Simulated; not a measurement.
# How long does r²SCAN take for C4H5ClO2?

C4H5ClO2 (SMILES O=CC(C=O)CCl) has 12 atoms, and is taken here as neutral and with spin multiplicity 1. A run at the r²SCAN-D4/def2-SVP level (127 basis functions) took 1.9 s, on 2 threads of an Intel Xeon at 2.7 GHz.

Neighbour distances: C–Cl 1.79 Å, C–O 1.19 to 1.20 Å, C–C 1.52 to 1.53 Å, C–H 1.09 to 1.10 Å. Single points, run with an electronic-structure code. Each run used 2 threads of an Intel Xeon at 2.7 GHz.

| Method | Basis | Energy (hartree) | Wall time | Notes |
| --- | --- | --- | --- | --- |
| r²SCAN-D4 | def2-SVP (127 functions) | −765.48503 | 1.9 s | no search from other starts |
| HF | STO-3G (44 functions) | −754.73551 | 0.37 s |  |

No cost ratio is given, since the runs differ in settings.

The r²SCAN-D4/def2-SVP run was launched with `dft run input.yaml --threads 2 --pin off --max-ram 4350MiB --events-out events.jsonl --progress --plain --runs-dir runs`.

Each time is the wall time of a single run on a host shared with other jobs, which makes it rough. The times of the program are those of a development build of December 2026. Unless noted, its times include a search for a lower state from other starts. Results belong to these settings; their convergence is not shown here.
